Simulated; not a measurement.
C2H5Sn: results and run times by method

C2H5Sn (SMILES [CH2]1[CH2][SnH-]1) has 8 atoms, and is taken here with a charge of −1 and with spin multiplicity 1. A run at the CCSD(T)/def2-SVPD level (112 basis functions) took 11 s, on 2 threads of an Arm Neoverse V2. Every run below took under a minute.

Neighbour distances: Sn–C 2.28 Å, C–C 1.49 Å, Sn–H 1.81 Å, C–H 1.09 to 1.10 Å. Single points, computed with an electronic-structure code. Settings: core potential. Hardware for each run: 2 threads of an Arm Neoverse V2.

Method   Basis                        Energy (hartree)  Correlation energy (hartree)  HOMO–LUMO gap (eV)  Wall time  Notes
PBE0     def2-TZVPD (175 functions)   −293.44178        –                             3.85                3.9 s      also forces
MP2      def2-TZVPPD (215 functions)  −292.67982        −0.70664                      –                   4.5 s      6 frozen orbitals
CCSD(T)  def2-SVPD (112 functions)    −292.37403        −0.49417                      –                   11 s       6 frozen orbitals

No ratio to PBE0/def2-TZVPD is drawn for MP2/def2-TZVPPD or CCSD(T)/def2-SVPD, since the runs differ in settings. The highest filled level lies above zero in at least one run, where the extra charge is then held only by the finite basis.

Another geometry was used too. Neighbour distances: Sn–C 2.22 to 2.23 Å, C–C 1.50 Å, Sn–H 1.83 Å, C–H 1.08 to 1.09 Å. Single point, computed with an electronic-structure code. Settings: def2-SVPD (112 functions); no search from other starts; core potential. r²SCAN-D4 took 1.6 s on 2 threads of an Arm Neoverse V2. Result: energy −293.47099 hartree.

The CCSD(T)/def2-SVPD run was launched with:
    dft run input.yaml --threads 2 --pin off --max-ram 4350MiB --events-out events.jsonl --progress --plain --runs-dir runs

Each time is the wall time of a single run on a host shared with other jobs, which makes it rough. The program was a development build of December 2026, and later builds may differ in speed. Unless noted, its times include a search for a lower state from other starts. The results hold for the settings shown, and need not be converged.
